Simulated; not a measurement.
# What PBE and PBE0 cost for Li2Sn2

Li2Sn2 has 4 atoms, and is taken here as neutral and with spin multiplicity 3, which need not be its ground state. A run at the PBE0-D4/def2-TZVPD level (146 basis functions) finished in 6.5 s, on 4 threads of an Arm Neoverse V2.

Neighbour distances: Sn–Sn 2.67 Å, Li–Sn 2.71 to 2.87 Å, Li–Li 2.97 Å. Single points, computed with an electronic-structure code. Settings: def2-TZVPD (146 functions); unrestricted; no search from other starts; core potential. Hardware for each run: 4 threads of an Arm Neoverse V2.

| Method | Energy (hartree) | Wall time | Notes |
| --- | --- | --- | --- |
| PBE-D4 | −443.62917 | 3.0 s | started from an earlier run |
| r²SCAN-D4 | −443.82341 | 14 s | started from an earlier run |
| PBE0-D4 | −443.64884 | 6.5 s |  |

No ratio to PBE-D4 is drawn for r²SCAN-D4 or PBE0-D4, because of different settings or a start from an earlier run.

The PBE0-D4 run was launched with `dft run in.yaml --threads 4 --pin off --events-out ev --progress --plain --max-ram 3916MiB`.

Times are wall-clock times, each measured once on a host shared with other jobs, which makes it rough. The times of the program are those of a development build of December 2026. The results hold for the settings shown, and need not be converged.
